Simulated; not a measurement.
# CH6N2: results and run times by method

CH6N2 has 9 atoms, and is taken here with a charge of −1 and with spin multiplicity 2. A run at the PBE0/def2-TZVPD level (165 basis functions) finished in 17 s, on 1 thread of an AMD EPYC (Zen 3). Every run below took under a minute.

Neighbour distances: C–N 1.44 to 1.45 Å, N–H 1.02 Å, C–H 1.10 to 1.11 Å. Single point, computed with an electronic-structure code. Settings: def2-TZVPD (165 functions); unrestricted; no search from other starts. PBE0 took 17 s on 1 thread of an AMD EPYC (Zen 3). Result: energy −151.04611 hartree.

Another geometry was used too. Neighbour distances: C–N 1.40 to 1.46 Å, N–H 0.97 to 1.09 Å, C–H 1.08 to 1.16 Å. The geometry need not be a minimum. Single point with forces, computed with an electronic-structure code. Settings: def2-mTZVPP (97 functions); unrestricted. LDA took 2.3 s on 2 threads of an Arm Neoverse V1. Result: energy −149.84156 hartree.

The PBE0/def2-TZVPD run was launched with `dft run input.yaml --threads 1 --pin off --max-ram 2610MiB --events-out events.jsonl --progress --plain --runs-dir runs`.

Times are wall-clock times, each measured once on a host shared with other jobs, which makes it rough. The program was a development build of December 2026, and later builds may differ in speed. Unless noted, its times include a search for a lower state from other starts. Results belong to these settings; their convergence is not shown here.
